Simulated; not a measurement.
# What PBE and PBE0 cost for C4H12Cl4Ga2N2

C4H12Cl4Ga2N2 has 24 atoms, and is taken here with a charge of −1 and with spin multiplicity 2. A run at the PBE0-D4/def2-TZVP level (502 basis functions) took 12 s, on one NVIDIA H100 GPU and 2 threads of an AMD EPYC 7R13 (Zen 3).

Neighbour distances include: Ga–Ga 2.84 Å, Ga–Cl 2.16 Å, Ga–N 2.00 Å, C–N 1.48 Å. Single points, run with an electronic-structure code. Settings: def2-TZVP (502 functions); unrestricted; no search from other starts; density fitting. Each one ran with one NVIDIA H100 GPU and 2 threads of an AMD EPYC 7R13 (Zen 3).
- PBE-D4 (started from an earlier run): 9.5 s; energy −5958.47450 hartree
- PBE0-D4: 12 s; energy −5958.72811 hartree
- r²SCAN0-D4 (started from an earlier run): 12 s; energy −5959.75372 hartree

No ratio to PBE-D4 is drawn for PBE0-D4 or r²SCAN0-D4, because of different settings or a start from an earlier run. The highest filled level lies above zero in at least one run, where the extra charge is then held only by the finite basis.

The PBE0-D4 run was launched with `dft run in.yaml --threads 2 --pin off --events-out ev --progress --plain --max-ram 32768MiB --backend cuda --devices 0, --max-vram 18GiB`.

Times are wall-clock times, each measured once on a host shared with other jobs, which makes it rough. Other jobs may have used the GPU too. The times of the program are those of a development build of December 2026. The results hold for the settings shown, and need not be converged.
